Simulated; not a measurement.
# CH4FNOSi at 11 levels of theory: results, times and hardware

CH4FNOSi (SMILES O[SiH2]N=CF) has 9 atoms, and is taken here as neutral and with spin multiplicity 1. A run at the CCSD(T)/def2-TZVPP level (222 basis functions) finished in 2.7 min, on 2 threads of an Arm Neoverse V1. Every run below took under five minutes.

Neighbour distances include: Si–O 1.64 Å, Si–N 1.73 Å, C–F 1.34 Å, C–N 1.23 Å. Single points, computed with an electronic-structure code. Hardware for each run: 2 threads of an Arm Neoverse V1.

| Method | Basis | Energy (hartree) | Correlation energy (hartree) | HOMO–LUMO gap (eV) | Dipole (D) | Wall time | Notes |
| --- | --- | --- | --- | --- | --- | --- | --- |
| LDA | def2-TZVPP (222 functions) | −556.86486 | – | 4.87 | – | 1.6 s |  |
| revPBE-D4 | def2-TZVPP (222 functions) | −559.87552 | – | 5.05 | – | 2.6 s |  |
| B97M-V | def2-TZVPP (222 functions) | −559.86410 | – | 5.76 | – | 11 s |  |
| r²SCAN-D4 | def2-TZVPP (222 functions) | −559.85190 | – | 5.55 | 0.60 | 6.5 s | also forces |
| HSE06-D4 | def2-TZVPP (222 functions) | −559.58269 | – | 6.74 | – | 4.1 s |  |
| PBE0-D4 | def2-TZVPP (222 functions) | −559.60169 | – | 7.53 | – | 3.7 s |  |
| r²SCAN0-D4 | def2-TZVPP (222 functions) | −559.80893 | – | 7.90 | – | 6.5 s |  |
| PBE-QIDH | def2-TZVPP (222 functions) | −559.47686 | – | – | – | 7.5 s | 9 frozen orbitals |
| MP2 | def2-QZVPP (418 functions) | −559.13406 | −1.03907 | – | – | 25 s | 9 frozen orbitals |
| RPA@PBE | def2-TZVPP (222 functions) | −559.52226 | −1.51542 | – | – | 7.0 s | 9 frozen orbitals |
| CCSD(T) | def2-TZVPP (222 functions) | −559.09492 | −1.02180 | – | – | 2.7 min | 9 frozen orbitals |

With matching settings and hardware, PBE-QIDH/def2-TZVPP took about 4.7 times as long as LDA/def2-TZVPP, RPA@PBE/def2-TZVPP about 4.4 times and CCSD(T)/def2-TZVPP about 100 times. No ratio to LDA/def2-TZVPP is drawn for r²SCAN-D4/def2-TZVPP or MP2/def2-QZVPP, since the runs differ in settings.

The CCSD(T)/def2-TZVPP run was launched with `dft run in.yaml --threads 2 --pin off --events-out ev --progress --plain --max-ram 4352MiB`.

Times are wall-clock times, each measured once on a shared host, where other jobs can slow it. The program was a development build of December 2026, and later builds may differ in speed. Unless noted, its times include a search for a lower state from other starts. The results hold for the settings shown, and need not be converged.
